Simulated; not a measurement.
# Ga16As15: results and run times by method

The system is a supercell of composition Ga16As15 with a charge of +1 per cell. A run at the HSE06 level (31 atoms, 1×1×1 shifted k mesh) took 14 s, on one NVIDIA H100 GPU and 2 threads of an AMD EPYC 7R13 (Zen 3), building on an earlier run.

Cell: 31 atoms, edges of 9.812 Å, angles of 109.5°, 23.46 Å³ per atom. Single points with forces, run with an electronic-structure code. Settings: a 1×1×1 shifted k mesh; no spin polarisation. Hardware for each run: one NVIDIA H100 GPU and 2 threads of an AMD EPYC 7R13 (Zen 3).

| Method | Basis | Gap (eV) | Largest force (eV/Å) | Wall time | Notes |
| --- | --- | --- | --- | --- | --- |
| PBE | PAW (an earlier set), 550 eV | 1.58 | 0.012 | 3.4 s |  |
| r²SCAN | PAW (an earlier set), 500 eV | 1.82 | 0.235 | 2.3 s |  |
| HSE06 | PAW (an earlier set), 420 eV | – | 0.217 | 14 s | started from an earlier run; also populations and analysis of states |

No ratio to PBE is drawn for r²SCAN or HSE06, since the runs differ in settings. At one k point in this cell, the results of HSE06 may be off.

Times are wall-clock times, each measured once on a host shared with other jobs, which makes it rough. Other jobs may have used the GPU too. The times of the program are those of a development build of December 2026. Gaps lie between the cell's highest filled and lowest empty level on the k mesh. The 1×1×1 mesh is coarse, and a denser one would cost more. The results hold for the settings shown, and need not be converged.
